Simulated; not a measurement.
# How long does PBE0 take for AlSiH5SO?

AlSiH5SO (SMILES O[SiH2][AlH][SH]) has 9 atoms, and is taken here as neutral and with spin multiplicity 1. A geometry optimisation at the PBE0/6-31G* level (82 basis functions) took 37 s, on 1 thread of an Intel Xeon 6975P-C (Granite Rapids). Every run below took under a minute.

Neighbour distances at the start include: Al–S 2.30 Å, Al–Si 2.37 Å, Si–O 1.68 Å, S–H 1.43 Å. Geometry optimisation, run with an electronic-structure code. Settings: 6-31G* (82 functions). PBE0 took 37 s on 1 thread of an Intel Xeon 6975P-C (Granite Rapids). Result: energy −1007.89117 hartree, dipole 1.28 D.

Neighbour distances at the start include: Al–S 2.21 Å, Al–Si 2.46 Å, Si–O 1.70 Å, S–H 1.36 Å. Geometry optimisation, computed with an electronic-structure code. Settings: def2-SVP (93 functions). r²SCAN-D4 took 54 s on 1 thread of an Intel Xeon at 2.7 GHz. Result: energy −1007.94043 hartree, dipole 1.81 D.

The PBE0/6-31G* run was launched with `dft run input.yaml --threads 1 --pin off --max-ram 2048MiB --backend cpu --events-out ev --progress --plain --runs-dir out`.

Each time is the wall time of a single run on a shared host, where other jobs can slow it. The program was a development build of December 2026, and later builds may differ in speed. Unless noted, its times include a search for a lower state from other starts. The results hold for the settings shown, and need not be converged.
